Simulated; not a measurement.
# CHBrISi at 2 levels of theory: results, times and hardware

CHBrISi (SMILES Br[SiH]=[C]I) has 5 atoms, and is taken here as neutral and with spin multiplicity 2. A run at the r²SCAN-D4/def2-SVP level (95 basis functions) needed 6.9 s, on 2 threads of an Intel Xeon at 2.7 GHz. Every run below took under ten seconds.

Neighbour distances: C–I 2.11 Å, Si–Br 2.24 Å, Si–C 1.79 Å, Si–H 1.45 Å. Single points, computed with an electronic-structure code. Settings: unrestricted. Each one ran with 2 threads of an Intel Xeon at 2.7 GHz.
- r²SCAN-D4 (def2-SVP, 95 functions; no search from other starts; core potential): 6.9 s; energy −3199.58596 hartree
- HF (STO-3G, 60 functions): 8.1 s; energy −9718.85526 hartree

No ratio is drawn from the two times, since the runs differ in settings. ⟨S²⟩ of the unrestricted determinant reaches 1.51, against 0.75 for a pure spin state.

The r²SCAN-D4/def2-SVP run was launched with `dft run input.yaml --threads 2 --pin off --max-ram 4350MiB --events-out events.jsonl --progress --plain --runs-dir runs`.

Each time is the wall time of a single run on a shared host, where other jobs can slow it. The program was a development build of December 2026, and later builds may differ in speed. Unless noted, its times include a search for a lower state from other starts. The results hold for the settings shown, and need not be converged.
